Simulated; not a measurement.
# SnSb: results and run times by method

The system is a crystal of composition SnSb. A run at the r²SCAN level (2 atoms, 12×12×6 k mesh) took 26 s, on 1 thread of an AMD EPYC 7R43 (Zen 3). Every run below took under a minute.

Cell: 2 atoms, space group P4/mmm, edges of 3.100, 3.100 and 6.062 Å, angles of 90°, 29.13 Å³ per atom. Single points with forces and stress, computed with an electronic-structure code. Settings: no spin polarisation.

| Method | Basis | k mesh | Gap (eV) | Pressure (GPa) | Wall time | Hardware | Notes |
| --- | --- | --- | --- | --- | --- | --- | --- |
| PBE | PAW, 600 eV | 14×14×8 | none | 1.1 | 5.6 s | 2 threads, Intel Xeon 6975P-C (Granite Rapids) |  |
| r²SCAN | PAW, 500 eV | 12×12×6 | none | −0.3 | 26 s | 1 thread, AMD EPYC 7R43 (Zen 3) | also Bader charges and fields on a grid |

No cost ratio is given, since the runs differ in hardware and settings.

The r²SCAN run was launched with `dft run input.yaml --threads 1 --pin off --max-ram 2560MiB --backend cpu --events-out ev --progress --plain --runs-dir out`.

Each time is the wall time of a single run on a shared host, where other jobs can slow it. The times of the program are those of a development build of December 2026. Results belong to these settings; their convergence is not shown here.
